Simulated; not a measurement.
# NaBe32Se32: results and run times by method

The system is a supercell of composition NaBe32Se32. A run at the HSE06 level (65 atoms, 1×1×1 shifted k mesh) finished in 35 s, on one NVIDIA GB200 GPU and 8 threads of an Arm Neoverse V2. Every run below took under a minute.

Cell: 65 atoms, edges of 10.258 Å, angles of 90°, 16.60 Å³ per atom. Single point with forces, populations and analysis of states, run with an electronic-structure code. Settings: plane waves to 420 eV with PAW; a 1×1×1 shifted k mesh; spin-polarised; symmetry off. HSE06 took 35 s on one NVIDIA GB200 GPU and 8 threads of an Arm Neoverse V2. Result: largest force 0.064 eV/Å.

At one k point in this cell, the results of HSE06 may be off.

Starting cell: 65 atoms, edges of 10.258 Å, angles of 90°, 16.60 Å³ per atom. Its atoms' positions may differ from those above. Relaxation of the atoms, run with an electronic-structure code. Further output: populations. Settings: plane waves to 420 eV with PAW; a 1×1×1 shifted k mesh; spin-polarised; symmetry off. PBEsol took 6.9 s on one NVIDIA GB200 GPU and 8 threads of an Arm Neoverse V2. Result: gap 0.14 eV, net moment 1.00 μB.

The HSE06 run was launched with `dft run in.yaml --threads 8 --pin off --max-ram 118750MiB --runs-dir r --events-out ev --progress --plain --backend cuda --devices 0, --max-vram 170GiB`.

Each time is the wall time of a single run on a shared host, where other jobs can slow it. Other jobs may have used the GPU too. The program was a development build of December 2026, and later builds may differ in speed. With spin, its times can include a search for a lower state. Gaps lie between the cell's highest filled and lowest empty level on the k mesh. Results belong to these settings; their convergence is not shown here.
